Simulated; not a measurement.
The cost of calculations on CH5BFSi

CH5BFSi has 9 atoms, and is taken here with a charge of +1 and with spin multiplicity 1. A run at the CCSD(T)/def2-TZVPP level (205 basis functions) finished in 3.0 min, on 2 threads of an AMD EPYC 7571. Every run below took under five minutes.

Neighbour distances include: Si–C 1.78 Å, B–Si 1.90 Å, C–F 1.30 Å, Si–H 1.47 Å. No bond of normal length joins CH3BFSi and H2, which come within 2.89 Å. Single points, computed with an electronic-structure code. Settings: def2-TZVPP (205 functions). Hardware for each run: 2 threads of an AMD EPYC 7571.

Method     Energy (hartree)  Correlation energy (hartree)  HOMO–LUMO gap (eV)  Wall time  Notes
PBE-D4     −454.56955        –                             –                   6.0 s
r²SCAN-D4  −454.79388        –                             –                   11 s
B3LYP-D4   −454.94661        –                             –                   8.5 s
PBE0-D4    −454.59745        –                             3.37                9.0 s
ωB97M-V    −454.81016        –                             –                   27 s
CCSD(T)    −454.14872        −0.69139                      –                   3.0 min    8 frozen orbitals

At the same numerical settings on the same kind of machine, r²SCAN-D4 took about 1.8 times as long as PBE-D4, ωB97M-V about 4.4 times and CCSD(T) about 30 times.

The CCSD(T) run was launched with:
    dft run in.yaml --threads 2 --pin off --events-out ev --progress --plain --max-ram 4352MiB

Times are wall-clock times, each measured once on a shared host, where other jobs can slow it. The program was a development build of December 2026, and later builds may differ in speed. Unless noted, its times include a search for a lower state from other starts. The results hold for the settings shown, and need not be converged.
